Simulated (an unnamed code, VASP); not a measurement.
# What r²SCAN cost for K2TeBr6

The system is a periodic cell of composition K2TeBr6. A relaxation of cell and atoms at the r²SCAN+rVV10 level (9 atoms, 4×4×4 k mesh) took 6.4 min in the unnamed code, on 4 threads of an Arm Neoverse V1.

Starting cell: 9 atoms, space group P-1, edges of 5.495, 6.607 and 9.468 Å, angles of 95.4°, 81.9° and 86.8°, 37.55 Å³ per atom. Relaxation of cell and atoms, run with the unnamed code. Settings: plane waves to 500 eV with PAW; a 4×4×4 k mesh; no spin polarisation. r²SCAN+rVV10 took 6.4 min on 4 threads of an Arm Neoverse V1. Result: relaxed volume 35.88 Å³/atom, gap 0.95 eV.

The cell is the same as at the start above. Single point with forces, stress and fields on a grid, computed with VASP 6.6.1. Settings: plane waves to 500 eV with PAW (Br, K_sv, Te); a 4×4×2 k mesh; no spin polarisation; PBEsol. Result: gap 0.91 eV, pressure 0.0 GPa, largest force 0.006 eV/Å.

The r²SCAN+rVV10 run was launched with `dft run input.yaml --threads 4 --pin off --max-ram 4608MiB --backend cpu --events-out ev --progress --plain --runs-dir out`.

Each time is the wall time of a single run on a shared host, where other jobs can slow it. The times of the unnamed code are those of a development build of December 2026. Gaps are read on the k mesh, which can miss the band edges. Results belong to these settings; their convergence is not shown here.
